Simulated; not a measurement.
# Sn3Si5: results and run times by method

Sn3Si5 has 8 atoms, and is taken here with a charge of −1 and with spin multiplicity 2. A run at the PBE0-D4/def2-SVP level (168 basis functions) needed 11 s, on 4 threads of an Intel Xeon Platinum 8488C (Sapphire Rapids). Every run below took under a minute.

Neighbour distances: Sn–Sn 3.11 to 3.46 Å, Sn–Si 2.60 to 3.06 Å, Si–Si 2.32 to 2.61 Å. Single points, run with an electronic-structure code. Settings: def2-SVP (168 functions); unrestricted; no search from other starts; core potential. Each one ran with 4 threads of an Intel Xeon Platinum 8488C (Sapphire Rapids).
- PBE-D4 (started from an earlier run): 3.9 s; energy −2089.40071 hartree
- B97M-V (started from an earlier run): 16 s; energy −2089.70909 hartree
- PBE0-D4: 11 s; energy −2089.52920 hartree

No ratio to PBE-D4 is drawn for B97M-V or PBE0-D4, because of different settings or a start from an earlier run.

The PBE0-D4 run was launched with `dft run in.yaml --threads 4 --pin off --events-out ev --progress --plain --max-ram 4787MiB`.

Times are wall-clock times, each measured once on a shared host, where other jobs can slow it. The program was a development build of December 2026, and later builds may differ in speed. Results belong to these settings; their convergence is not shown here.
